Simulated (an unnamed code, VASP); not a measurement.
The cost of calculations on Si16C15H

The system is a supercell of composition Si16C15H with a charge of −1 per cell.

Cell: 32 atoms, edges of 6.188, 6.188 and 10.129 Å, angles of 90°, 90° and 120°, 10.50 Å³ per atom. Single points with forces, run with the unnamed code. Settings: a 1×1×1 shifted k mesh; spin-polarised; total moment held. Hardware for each run: one NVIDIA H100 GPU and 2 threads of an AMD EPYC 7R13 (Zen 3).

Method  Basis                         Gap (eV)  Largest force (eV/Å)  Net moment (μB)  Wall time
LDA     PAW (an earlier set), 420 eV  0.13      0.225                 2.00             21 s
PBE     PAW (an earlier set), 550 eV  0.35      0.024                 2.00             32 s
r²SCAN  PAW (an earlier set), 500 eV  0.82      0.158                 2.00             25 s

No ratio to PBE is drawn for r²SCAN, since the runs differ in settings.

Another structure of this composition: 32 atoms, edges of 7.586 Å, angles of 109.5°, 10.50 Å³ per atom. Single points with forces and stress, run with VASP 6.6.1. Settings: plane waves to 520 eV with PAW (C, H, Si); no spin polarisation.

Method  k mesh         Largest force (eV/Å)  Hardware                                                 Notes
PBE     1×1×1          1.295                 1 MPI rank, Intel Xeon Platinum 8481C (Sapphire Rapids)
HSE06   1×1×1 shifted  0.205                 1 MPI rank, Intel Xeon (Emerald Rapids)                  PRECFOCK = Fast; symmetry off

Each step of the HSE06 run was launched with:
    mpirun -np 1 vasp_std > vasp.out

Each time is the wall time of a single run on a shared host, where other jobs can slow it. Other jobs may have used the GPU too. The unnamed code was a development build of December 2026, and later builds may differ in speed. With spin, its times can include a search for a lower state. Gaps lie between the cell's highest filled and lowest empty level on the k mesh. The 1×1×1 mesh is coarse, and a denser one would cost more. Results belong to these settings; their convergence is not shown here.
